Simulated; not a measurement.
# C4H8AlFO at 2 levels of theory: results, times and hardware

C4H8AlFO (SMILES CCC=C[O][AlH][F]) has 15 atoms, and is taken here as neutral and with spin multiplicity 3, which need not be its ground state. A run at the PBE0/def2-SVPD level (214 basis functions) finished in 10 s, on 4 threads of an Arm Neoverse V1. Every run below took under a minute.

Neighbour distances include: Al–F 1.66 Å, Al–O 1.69 Å, C–O 1.35 Å, C–C 1.34 to 1.53 Å. Single point, run with an electronic-structure code. Settings: def2-SVPD (214 functions); unrestricted. PBE0 took 10 s on 4 threads of an Arm Neoverse V1. Result: energy −573.90395 hartree.

Another geometry was used too. Neighbour distances include: Al–F 1.65 Å, Al–O 1.65 Å, C–O 1.35 Å, C–C 1.32 to 1.52 Å. Single point, computed with an electronic-structure code. Settings: def2-SVP (142 functions); unrestricted; no search from other starts. r²SCAN-D4 took 3.9 s on 4 threads of an Arm Neoverse V1. Result: energy −574.15404 hartree.

The PBE0/def2-SVPD run was launched with `dft run input.yaml --threads 4 --pin off --max-ram 7830MiB --events-out events.jsonl --progress --plain --runs-dir runs`.

Each time is the wall time of a single run on a host shared with other jobs, which makes it rough. The program was a development build of December 2026, and later builds may differ in speed. Unless noted, its times include a search for a lower state from other starts. Results belong to these settings; their convergence is not shown here.
